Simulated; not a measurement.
# How long does r²SCAN take for Rb4LiSe4O14?

The system is a periodic cell of composition Rb4LiSe4O14. A run at the r²SCAN level (23 atoms, 4×5×5 k mesh) finished in 22 min, on 2 threads of an Intel Xeon at 2.5 GHz (Skylake/Cascade Lake).

Cell: 23 atoms, space group P1, edges of 7.920, 7.951 and 7.973 Å, angles of 64.7°, 88.5° and 88.7°, 19.72 Å³ per atom. Single points with forces, stress, populations and field gradients, computed with an electronic-structure code. Settings: no spin polarisation. Each one ran with 2 threads of an Intel Xeon at 2.5 GHz (Skylake/Cascade Lake).

| Method | Basis | k mesh | Gap (eV) | Pressure (GPa) | Largest force (eV/Å) | Wall time |
| --- | --- | --- | --- | --- | --- | --- |
| PBE | PAW, 420 eV | 4×4×4 | none | −0.7 | 0.335 | 8.6 min |
| r²SCAN | PAW, 500 eV | 4×5×5 | none | −4.0 | 1.141 | 22 min |

No cost ratio is given, since the runs differ in settings.

The r²SCAN run was launched with `dft run input.yaml --threads 2 --pin off --max-ram 5120MiB --backend cpu --events-out ev --progress --plain --runs-dir out`.

Times are wall-clock times, each measured once on a host shared with other jobs, which makes it rough. The program was a development build of December 2026, and later builds may differ in speed. Results belong to these settings; their convergence is not shown here.
